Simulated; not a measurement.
B2N2H4Cl2F2 at 2 levels of theory: results, times and hardware

B2N2H4Cl2F2 has 12 atoms, and is taken here with a charge of −1 and with spin multiplicity 2. A run at the PBE0/def2-SVPD level (212 basis functions) finished in 18 s, on 2 threads of an Intel Xeon Platinum 8375C (Ice Lake). Every run below took under a minute.

Neighbour distances: B–Cl 1.82 Å, B–F 1.36 Å, B–N 1.59 Å, N–H 1.02 Å. Single point, run with an electronic-structure code. Settings: def2-SVPD (212 functions); unrestricted; no search from other starts. PBE0 took 18 s on 2 threads of an Intel Xeon Platinum 8375C (Ice Lake). Result: energy −1280.80610 hartree.

Another geometry was used too. Neighbour distances: B–Cl 1.82 Å, B–F 1.36 Å, B–N 1.59 Å, N–H 1.01 Å. Single point with forces, computed with an electronic-structure code. Settings: def2-TZVPP (326 functions); unrestricted. BHLYP-D3(BJ)-ATM took 31 s on 4 threads of an Arm Neoverse V1. Result: energy −1282.00716 hartree.

The PBE0/def2-SVPD run was launched with:
    dft run input.yaml --threads 2 --pin off --max-ram 6090MiB --events-out events.jsonl --progress --plain --runs-dir runs

Each time is the wall time of a single run on a host shared with other jobs, which makes it rough. The times of the program are those of a development build of December 2026. Unless noted, its times include a search for a lower state from other starts. The results hold for the settings shown, and need not be converged.
